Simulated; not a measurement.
The cost of calculations on SiN2H2F

SiN2H2F (SMILES [N-]=[Si](N)F) has 6 atoms, and is taken here with a charge of −1 and with spin multiplicity 1. A run at the CCSD(T)/def2-SVPD level (103 basis functions) needed 35 s, on 1 thread of an AMD EPYC (Zen 3). Every run below took under a minute.

Neighbour distances: Si–F 1.70 Å, Si–N 1.58 to 1.75 Å, N–H 1.01 Å. Single points, run with an electronic-structure code. Each run used 1 thread of an AMD EPYC (Zen 3).

Method   Basis                        Energy (hartree)  Correlation energy (hartree)  Wall time  Notes
MP2      def2-TZVPPD (196 functions)  −499.37504        −0.82127                      19 s       8 frozen orbitals
CCSD(T)  def2-SVPD (103 functions)    −498.91409        −0.71625                      35 s       8 frozen orbitals

No cost ratio is given, since the runs differ in settings.

Another geometry was used too. Neighbour distances: Si–F 1.70 Å, Si–N 1.57 to 1.76 Å, N–H 1.01 Å. Single point, run with an electronic-structure code. Settings: def2-SVPD (103 functions); no search from other starts. r²SCAN-D4 took 5.4 s on 1 thread of an AMD EPYC (Zen 3). Result: energy −499.73118 hartree, HOMO–LUMO gap 2.91 eV.

The highest filled level lies above zero in at least one run, where the extra charge is then held only by the finite basis.

The CCSD(T)/def2-SVPD run was launched with:
    dft run input.yaml --threads 1 --pin off --max-ram 2610MiB --events-out events.jsonl --progress --plain --runs-dir runs

Each time is the wall time of a single run on a host shared with other jobs, which makes it rough. The program was a development build of December 2026, and later builds may differ in speed. Unless noted, its times include a search for a lower state from other starts. Results belong to these settings; their convergence is not shown here.
